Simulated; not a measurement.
# What PBE and PBE0 cost for Pd3Au

Pd3Au has 4 atoms, and is taken here with a charge of −1 and with spin multiplicity 3, which need not be its ground state. A run at the PBE0-D4/def2-TZVPD level (163 basis functions) finished in 59 s, on 2 threads of an AMD EPYC 7R13 (Zen 3). Every run below took under a minute.

Neighbour distances: Pd–Au 2.74 Å, Pd–Pd 2.64 Å. Single points, computed with an electronic-structure code. Settings: def2-TZVPD (163 functions); unrestricted; no search from other starts; core potential. Hardware for each run: 2 threads of an AMD EPYC 7R13 (Zen 3).
- PBE-D4 (started from an earlier run): 12 s; energy −519.70727 hartree
- r²SCAN-D4 (started from an earlier run): 26 s; energy −519.77207 hartree
- PBE0-D4: 59 s; energy −519.52925 hartree

No ratio to PBE-D4 is drawn for r²SCAN-D4 or PBE0-D4, because of different settings or a start from an earlier run. The highest filled level lies above zero in at least one run, where the extra charge is then held only by the finite basis.

The PBE0-D4 run was launched with `dft run in.yaml --threads 2 --pin off --events-out ev --progress --plain --max-ram 4352MiB`.

Each time is the wall time of a single run on a shared host, where other jobs can slow it. The times of the program are those of a development build of December 2026. Results belong to these settings; their convergence is not shown here.
